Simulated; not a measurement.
# CuSi2AsNH9: results and run times by method

CuSi2AsNH9 has 14 atoms, and is taken here with a charge of +1 and with spin multiplicity 2. A run at the CCSD(T)/def2-SVP level (158 basis functions) finished in 3.4 min, on 4 threads of an Arm Neoverse V1, building on an earlier run. Every run below took under five minutes.

Neighbour distances include: Cu–As 2.24 Å, Cu–Si 3.02 Å, Cu–N 1.83 Å, Si–N 1.72 Å. Single points, run with an electronic-structure code. Settings: unrestricted; no search from other starts. Each run used 4 threads of an Arm Neoverse V1.
- PBE-D4 (def2-TZVP, 252 functions; started from an earlier run): 8.5 s; energy −4514.41359 hartree
- r²SCAN-D4 (def2-TZVP, 252 functions; started from an earlier run): 20 s; energy −4515.26243 hartree
- PBE0-D4 (def2-TZVP, 252 functions): 22 s; energy −4514.53351 hartree
- CCSD(T) (def2-SVP, 158 functions; 29 frozen orbitals; started from an earlier run): 3.4 min; energy −4510.72276 hartree, correlation energy −0.97651 hartree

No ratio to PBE-D4/def2-TZVP is drawn for r²SCAN-D4/def2-TZVP, PBE0-D4/def2-TZVP or CCSD(T)/def2-SVP, because of different settings or a start from an earlier run.

The CCSD(T)/def2-SVP run was launched with `dft run in.yaml --threads 4 --pin off --events-out ev --progress --plain --max-ram 8704MiB`.

Times are wall-clock times, each measured once on a host shared with other jobs, which makes it rough. The program was a development build of December 2026, and later builds may differ in speed. The results hold for the settings shown, and need not be converged.
